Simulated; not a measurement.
# Mo3Cu3Cl at 2 levels of theory: results, times and hardware

The system is a crystal of composition Mo3Cu3Cl. A run at the r²SCAN level (14 atoms, 10×10×2 k mesh) took 66 s, on 1 thread of an AMD EPYC 9R45 (Zen 5). Every run below took under five minutes.

Cell: 14 atoms, space group P4/nmm, edges of 3.190, 3.190 and 21.826 Å, angles of 90°, 15.87 Å³ per atom. Single points with forces and stress, run with an electronic-structure code. Settings: no spin polarisation. Each run used 1 thread of an AMD EPYC 9R45 (Zen 5).

| Method | Basis | k mesh | Gap (eV) | Pressure (GPa) | Largest force (eV/Å) | Wall time |
| --- | --- | --- | --- | --- | --- | --- |
| PBE | PAW, 420 eV | 6×6×1 | none | 0.2 | 0.093 | 8.5 s |
| r²SCAN | PAW, 500 eV | 10×10×2 | none | −3.2 | 0.238 | 66 s |

No ratio is drawn from the two times, since the runs differ in settings.

The r²SCAN run was launched with `dft run input.yaml --threads 1 --pin off --max-ram 2560MiB --backend cpu --events-out ev --progress --plain --runs-dir out`.

Each time is the wall time of a single run on a shared host, where other jobs can slow it. The times of the program are those of a development build of December 2026. The results hold for the settings shown, and need not be converged.
